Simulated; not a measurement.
What r²SCAN and PBE0 cost for CH5BeSi

CH5BeSi (SMILES [BeH][CH2][SiH2+]) has 8 atoms, and is taken here with a charge of +1 and with spin multiplicity 3, which need not be its ground state. A run at the PBE0/def2-TZVPD level (147 basis functions) took 16 s, on 2 threads of an AMD EPYC (Zen 3). Every run below took under a minute.

Neighbour distances include: Si–C 1.77 Å, Be–C 1.74 Å, Si–H 1.47 Å, C–H 1.10 Å. Single point, computed with an electronic-structure code. Settings: def2-TZVPD (147 functions); unrestricted. PBE0 took 16 s on 2 threads of an AMD EPYC (Zen 3). Result: energy −344.69580 hartree.

Another geometry was used too. Neighbour distances include: Si–C 1.84 Å, Be–C 1.78 Å, Si–H 1.46 Å, C–H 1.10 Å. Single point, computed with an electronic-structure code. Settings: def2-SVP (66 functions); unrestricted; no search from other starts. r²SCAN-D4 took 5.7 s on 2 threads of an AMD EPYC (Zen 3). Result: energy −344.67137 hartree.

The PBE0/def2-TZVPD run was launched with:
    dft run input.yaml --threads 2 --pin off --max-ram 4350MiB --events-out events.jsonl --progress --plain --runs-dir runs

Times are wall-clock times, each measured once on a shared host, where other jobs can slow it. The program was a development build of December 2026, and later builds may differ in speed. Unless noted, its times include a search for a lower state from other starts. Results belong to these settings; their convergence is not shown here.
